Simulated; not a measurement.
# What PBE and r²SCAN cost for Pd2Ge

The system is a crystal of composition Pd2Ge. A run at the r²SCAN level (6 atoms, 8×8×6 k mesh) took 19 s, on 1 thread of an Intel Xeon 6975P-C (Granite Rapids). Every run below took under five minutes.

Cell: 6 atoms, space group P4/nmm, edges of 3.837, 3.837 and 6.477 Å, angles of 90°, 15.89 Å³ per atom. Single points with forces and stress, run with an electronic-structure code. Settings: an 8×8×6 k mesh; no spin polarisation. Hardware for each run: 1 thread of an Intel Xeon 6975P-C (Granite Rapids).

| Method | Basis | Gap (eV) | Pressure (GPa) | Largest force (eV/Å) | Wall time | Notes |
| --- | --- | --- | --- | --- | --- | --- |
| PBE | PAW, 420 eV | none | 0.0 | 0.001 | 60 s | also bands on a path, DOS, Bader charges, populations and fields on a grid |
| r²SCAN | PAW, 500 eV | none | −4.1 | 0.123 | 19 s |  |

No ratio is drawn from the two times, since the runs differ in settings.

The r²SCAN run was launched with `dft run input.yaml --threads 1 --pin off --max-ram 2560MiB --backend cpu --events-out ev --progress --plain --runs-dir out`.

Each time is the wall time of a single run on a shared host, where other jobs can slow it. The program was a development build of December 2026, and later builds may differ in speed. Results belong to these settings; their convergence is not shown here.
